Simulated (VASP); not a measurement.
# How long does r²SCAN take for CoSb2O6?

The system is a crystal of composition CoSb2O6. A run at the r²SCAN+U level (18 atoms, 6×6×3 k mesh) finished in 24 min in VASP, with 1 MPI rank on an AMD EPYC (Zen 5).

Cell: 18 atoms, space group P4_2/mnm, edges of 4.649, 4.649 and 9.276 Å, angles of 90°, 11.14 Å³ per atom. Single points with forces and stress, computed with VASP 6.6.1.

| Method | Basis | k mesh | Gap (eV) | Pressure (GPa) | Largest force (eV/Å) | Net moment (μB) | Wall time | Hardware | Notes |
| --- | --- | --- | --- | --- | --- | --- | --- | --- | --- |
| PBE+U | PAW (Co, O, Sb), 600 eV | 4×4×2 | 0.74 | 10.2 | 1.444 | 6.00 | 12 min | 1 MPI rank, Intel Xeon 6975P-C (Granite Rapids) | U = 3.3 eV on Co; spin-polarised; also populations |
| r²SCAN+U | PAW (Co, O, Sb), 660 eV | 6×6×3 | none | 1.0 | 1.170 | – | 24 min | 1 MPI rank, AMD EPYC (Zen 5) | U = 3 eV on Co; no spin polarisation |

No ratio is drawn from the two times, since the runs differ in hardware and settings. The forces show that the atoms are well away from equilibrium. The time of r²SCAN+U includes a first step with PBE, which took 6.1 min.

Each step of the r²SCAN+U run was launched with `mpirun -np 1 vasp_std > vasp.out`.

Each time is the wall time of a single run on a host shared with other jobs, which makes it rough. Gaps are read on the k mesh, which can miss the band edges. Results belong to these settings; their convergence is not shown here.
